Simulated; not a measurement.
# Timings for Al2NH5: PBE, CCSD(T) and more

Al2NH5 has 8 atoms, and is taken here as neutral and with spin multiplicity 1. A run at the CCSD(T)/def2-TZVPP level (185 basis functions) took 18 s, on 2 threads of an Arm Neoverse V2. Every run below took under a minute.

Neighbour distances: Al–N 1.65 to 1.75 Å, Al–H 1.56 to 1.59 Å, H–H 0.76 Å. No bond of normal length joins Al2NH3 and H2, which come within 2.36 Å. Single points, run with an electronic-structure code. Settings: def2-TZVPP (185 functions). Each run used 2 threads of an Arm Neoverse V2.
- PBE-D4: 1.4 s; energy −542.25782 hartree
- r²SCAN-D4: 3.0 s; energy −542.51696 hartree
- B3LYP-D4: 1.9 s; energy −542.67007 hartree
- PBE0-D4: 1.9 s; energy −542.30278 hartree, HOMO–LUMO gap 5.29 eV
- ωB97M-V: 6.5 s; energy −542.53664 hartree
- CCSD(T) (11 frozen orbitals): 18 s; energy −541.62220 hartree, correlation energy −0.44389 hartree

At the same numerical settings on the same kind of machine, r²SCAN-D4 took about 2.2 times as long as PBE-D4, ωB97M-V about 4.8 times and CCSD(T) about 13 times.

The CCSD(T) run was launched with `dft run in.yaml --threads 2 --pin off --events-out ev --progress --plain --max-ram 4352MiB`.

Each time is the wall time of a single run on a shared host, where other jobs can slow it. The program was a development build of December 2026, and later builds may differ in speed. Unless noted, its times include a search for a lower state from other starts. The results hold for the settings shown, and need not be converged.
